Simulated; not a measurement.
# C2AlSi at 2 levels of theory: results, times and hardware

C2AlSi (SMILES [C][Si][C][Al]) has 4 atoms, and is taken here as neutral and with spin multiplicity 2. A run at the r²SCAN-D4/def2-SVP level (64 basis functions) finished in 5.4 s, on 1 thread of an Intel Xeon at 2.5 GHz (Skylake/Cascade Lake). Every run below took under ten seconds.

Neighbour distances: Si–C 1.75 to 1.76 Å, Al–C 1.89 Å. Single points, run with an electronic-structure code. Settings: unrestricted. Each one ran with 1 thread of an Intel Xeon at 2.5 GHz (Skylake/Cascade Lake).
- r²SCAN-D4 (def2-SVP, 64 functions; no search from other starts): 5.4 s; energy −607.48592 hartree
- HF (STO-3G, 28 functions): 4.8 s; energy −599.05848 hartree

No ratio is drawn from the two times, since the runs differ in settings. ⟨S²⟩ of the unrestricted determinant reaches 2.45, against 0.75 for a pure spin state.

The r²SCAN-D4/def2-SVP run was launched with `dft run input.yaml --threads 1 --pin off --max-ram 2610MiB --events-out events.jsonl --progress --plain --runs-dir runs`.

Each time is the wall time of a single run on a host shared with other jobs, which makes it rough. The times of the program are those of a development build of December 2026. Unless noted, its times include a search for a lower state from other starts. Results belong to these settings; their convergence is not shown here.
